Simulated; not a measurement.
How long does r²SCAN take for C3H6KNa?

C3H6KNa has 11 atoms, and is taken here as neutral and with spin multiplicity 1. A run at the r²SCAN-D4/def2-SVP level (111 basis functions) took 3.3 s, on 2 threads of an Arm Neoverse V1.

Neighbour distances include: K–Na 3.18 Å, K–C 3.09 Å, Na–C 2.38 to 2.78 Å, C–C 1.36 to 1.40 Å. Single points, run with an electronic-structure code. Each one ran with 2 threads of an Arm Neoverse V1.

Method     Basis                     Energy (hartree)  Wall time  Notes
r²SCAN-D4  def2-SVP (111 functions)  −879.72925        3.3 s      no search from other starts
HF         STO-3G (43 functions)     −868.53353        0.22 s

No cost ratio is given, since the runs differ in settings.

The r²SCAN-D4/def2-SVP run was launched with:
    dft run input.yaml --threads 2 --pin off --max-ram 4350MiB --events-out events.jsonl --progress --plain --runs-dir runs

Times are wall-clock times, each measured once on a shared host, where other jobs can slow it. The program was a development build of December 2026, and later builds may differ in speed. Unless noted, its times include a search for a lower state from other starts. Results belong to these settings; their convergence is not shown here.
